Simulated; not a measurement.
# CH6BGaO: results and run times by method

CH6BGaO (SMILES BC[O][GaH2]) has 10 atoms, and is taken here as neutral and with spin multiplicity 1. A run at the CCSD(T)/def2-TZVPP level (225 basis functions) took 58 s, on 4 threads of an Intel Xeon Platinum 8488C (Sapphire Rapids). Every run below took under a minute.

Neighbour distances include: Ga–O 1.79 Å, C–O 1.41 Å, B–C 1.55 Å, Ga–H 1.55 to 1.57 Å. Single points, run with an electronic-structure code. Each run used 4 threads of an Intel Xeon Platinum 8488C (Sapphire Rapids).

| Method | Basis | Energy (hartree) | Correlation energy (hartree) | HOMO–LUMO gap (eV) | Dipole (D) | Wall time | Notes |
| --- | --- | --- | --- | --- | --- | --- | --- |
| BLYP-D4 | def2-TZVPP (225 functions) | −2066.69885 | – | 3.84 | – | 1.4 s |  |
| revPBE-D4 | def2-TZVPP (225 functions) | −2066.49936 | – | 3.86 | – | 1.2 s |  |
| B97M-V | def2-TZVPP (225 functions) | −2066.29069 | – | 4.47 | – | 4.8 s |  |
| r²SCAN-D4 | def2-TZVPP (225 functions) | −2066.57563 | – | 4.45 | 0.70 | 2.9 s | also forces |
| HSE06-D4 | def2-TZVPP (225 functions) | −2066.23761 | – | 5.43 | – | 2.2 s |  |
| PBE0-D4 | def2-TZVPP (225 functions) | −2066.24676 | – | 6.22 | – | 2.0 s |  |
| ωB97X-V | def2-TZVPP (225 functions) | −2066.44934 | – | 10.74 | – | 4.5 s |  |
| B2PLYP | def2-TZVPP (225 functions) | −2066.18628 | – | – | – | 3.2 s | 12 frozen orbitals |
| MP2 | def2-QZVPP (440 functions) | −2065.26283 | −1.02706 | – | – | 14 s | 12 frozen orbitals |
| RPA@PBE | def2-TZVPP (225 functions) | −2065.35019 | −1.23000 | – | – | 3.5 s | 12 frozen orbitals |
| CCSD(T) | def2-TZVPP (225 functions) | −2064.99095 | −0.80298 | – | – | 58 s | 12 frozen orbitals |

With matching settings and hardware, B2PLYP/def2-TZVPP took about 2.2 times as long as BLYP-D4/def2-TZVPP, RPA@PBE/def2-TZVPP about 2.4 times and CCSD(T)/def2-TZVPP about 40 times. No ratio to BLYP-D4/def2-TZVPP is drawn for r²SCAN-D4/def2-TZVPP or MP2/def2-QZVPP, since the runs differ in settings.

The CCSD(T)/def2-TZVPP run was launched with `dft run in.yaml --threads 4 --pin off --events-out ev --progress --plain --max-ram 10444MiB`.

Each time is the wall time of a single run on a shared host, where other jobs can slow it. The program was a development build of December 2026, and later builds may differ in speed. Unless noted, its times include a search for a lower state from other starts. Results belong to these settings; their convergence is not shown here.
